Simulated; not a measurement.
# How long does B2PLYP take for C2H3AuOS?

C2H3AuOS has 8 atoms, and is taken here with a charge of +1 and with spin multiplicity 2. A run at the B2PLYP/def2-TZVP level (188 basis functions) needed 14 s, on 2 threads of an AMD EPYC 7R43 (Zen 3), building on an earlier run. Every run below took under a minute.

Neighbour distances include: Au–S 2.29 Å, Au–C 1.93 Å, C–S 1.84 Å, C–O 1.15 Å. Single points, run with an electronic-structure code. Settings: def2-TZVP (188 functions); unrestricted; no search from other starts; core potential; started from an earlier run. Each run used 2 threads of an AMD EPYC 7R43 (Zen 3).

| Method | Energy (hartree) | Wall time | Notes |
| --- | --- | --- | --- |
| BLYP-D4 | −686.96018 | 6.5 s |  |
| PBE-D4 | −686.70022 | 5.5 s |  |
| r²SCAN-D4 | −686.95046 | 13 s |  |
| HF | −684.52678 | 14 s |  |
| PBE0-D4 | −686.68040 | 9.0 s |  |
| ωB97M-V | −686.83005 | 23 s |  |
| B2PLYP | −686.55894 | 14 s | 8 frozen orbitals |

No ratio to PBE-D4 is drawn for the higher levels, because of a start from an earlier run.

The B2PLYP run was launched with `dft run in.yaml --threads 2 --pin off --events-out ev --progress --plain --max-ram 4352MiB`.

Times are wall-clock times, each measured once on a host shared with other jobs, which makes it rough. The times of the program are those of a development build of December 2026. The results hold for the settings shown, and need not be converged.
